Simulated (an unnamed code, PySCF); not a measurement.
# Timings for CH10OSi3: r²SCAN, CCSD(T) and more

CH10OSi3 (SMILES C[SiH]([SiH3])O[SiH3]) has 15 atoms, and is taken here as neutral and with spin multiplicity 1. A run at the CCSD(T)/def2-SVP level (132 basis functions) needed 9.9 s in the unnamed code, on 4 threads of an Arm Neoverse V1.

Neighbour distances include: Si–Si 2.36 Å, Si–O 1.66 to 1.67 Å, Si–C 1.88 Å, Si–H 1.49 to 1.50 Å. Single points, computed with the unnamed code. Hardware for each run: 4 threads of an Arm Neoverse V1.
- MP2 (def2-TZVPP, 328 functions; 17 frozen orbitals): 6.3 s; energy −986.32344 hartree, correlation energy −0.79151 hartree
- CCSD(T) (def2-SVP, 132 functions; 17 frozen orbitals): 9.9 s; energy −985.79978 hartree, correlation energy −0.72493 hartree

No cost ratio is given, since the runs differ in settings.

Another geometry was used too. Neighbour distances include: Si–Si 2.31 Å, Si–O 1.61 to 1.63 Å, Si–C 1.90 Å, Si–H 1.46 to 1.47 Å. TDDFT calculation with polarisability, computed with PySCF 2.14.0 (with in-house routines). Settings: def2-SVPD (195 functions); density fitting; PBE0 (6 singlets and 2 triplets). Result: lowest singlet excitation 6.28 eV, HOMO–LUMO gap 7.52 eV.

Neighbour distances include: Si–Si 2.31 Å, Si–O 1.61 to 1.63 Å, Si–C 1.90 Å, Si–H 1.46 to 1.47 Å. Single point, run with the unnamed code. Settings: def2-SVP (132 functions); no search from other starts. r²SCAN-D4 took 1.7 s on 4 threads of an Arm Neoverse V1. Result: energy −987.38081 hartree.

The CCSD(T)/def2-SVP run was launched with `dft run input.yaml --threads 4 --pin off --max-ram 7830MiB --events-out events.jsonl --progress --plain --runs-dir runs`.

Each time is the wall time of a single run on a shared host, where other jobs can slow it. The unnamed code was a development build of December 2026, and later builds may differ in speed. Unless noted, its times include a search for a lower state from other starts. The results hold for the settings shown, and need not be converged.
